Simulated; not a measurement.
# The cost of calculations on MnGa31As32

The system is a supercell of composition MnGa31As32 with a charge of +4 per cell. A run at the HSE06 level (64 atoms, 1×1×1 shifted k mesh) needed 1.8 min, on one NVIDIA GB200 GPU and 8 threads of an Arm Neoverse V2. Every run below took under five minutes.

Cell: 64 atoms, edges of 11.320 Å, angles of 90°, 22.67 Å³ per atom. Single point with forces, populations and analysis of states, computed with an electronic-structure code. Settings: plane waves to 420 eV with PAW; a 1×1×1 shifted k mesh; spin-polarised; symmetry off. HSE06 took 1.8 min on one NVIDIA GB200 GPU and 8 threads of an Arm Neoverse V2. Result: largest force 0.855 eV/Å.

At one k point in this cell, the results of HSE06 may be off. The forces show that the atoms are well away from equilibrium.

Starting cell: 64 atoms, edges of 11.320 Å, angles of 90°, 22.67 Å³ per atom. Its atoms' positions may differ from those above. Relaxation of the atoms, run with an electronic-structure code. Further output: populations. Settings: plane waves to 420 eV with PAW; a 1×1×1 shifted k mesh; no spin polarisation; symmetry off. PBEsol took 6.4 s on one NVIDIA GB200 GPU and 8 threads of an Arm Neoverse V2. Result: gap 0.27 eV.

The HSE06 run was launched with `dft run in.yaml --threads 8 --pin off --max-ram 118750MiB --runs-dir r --events-out ev --progress --plain --backend cuda --devices 0, --max-vram 170GiB`.

Each time is the wall time of a single run on a host shared with other jobs, which makes it rough. Other jobs may have used the GPU too. The program was a development build of December 2026, and later builds may differ in speed. With spin, its times can include a search for a lower state. Gaps lie between the cell's highest filled and lowest empty level on the k mesh. Results belong to these settings; their convergence is not shown here.
